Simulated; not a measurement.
# Timings for C5H6NP: r²SCAN, CCSD(T) and more

C5H6NP (SMILES Cc1ccpcn1) has 13 atoms, and is taken here as neutral and with spin multiplicity 1. A run at the CCSD(T)/def2-SVP level (132 basis functions) finished in 17 s, on 4 threads of an Arm Neoverse V1. Every run below took under a minute.

Neighbour distances: C–P 1.75 to 1.76 Å, C–N 1.33 to 1.34 Å, C–C 1.39 to 1.50 Å, C–H 1.10 Å. Single points, run with an electronic-structure code. Hardware for each run: 4 threads of an Arm Neoverse V1.
- MP2 (def2-TZVPP, 312 functions; 11 frozen orbitals): 8.4 s; energy −589.24166 hartree, correlation energy −1.14644 hartree
- CCSD(T) (def2-SVP, 132 functions; 11 frozen orbitals): 17 s; energy −588.73192 hartree, correlation energy −1.02860 hartree

No ratio is drawn from the two times, since the runs differ in settings.

Another geometry was used too. Neighbour distances: C–P 1.74 to 1.75 Å, C–N 1.31 to 1.32 Å, C–C 1.38 to 1.50 Å, C–H 1.08 to 1.09 Å. Single point, run with an electronic-structure code. Settings: def2-SVP (132 functions); no search from other starts. r²SCAN-D4 took 1.9 s on 4 threads of an Arm Neoverse V1. Result: energy −589.77133 hartree.

The CCSD(T)/def2-SVP run was launched with `dft run input.yaml --threads 4 --pin off --max-ram 7830MiB --events-out events.jsonl --progress --plain --runs-dir runs`.

Times are wall-clock times, each measured once on a shared host, where other jobs can slow it. The program was a development build of December 2026, and later builds may differ in speed. Unless noted, its times include a search for a lower state from other starts. Results belong to these settings; their convergence is not shown here.
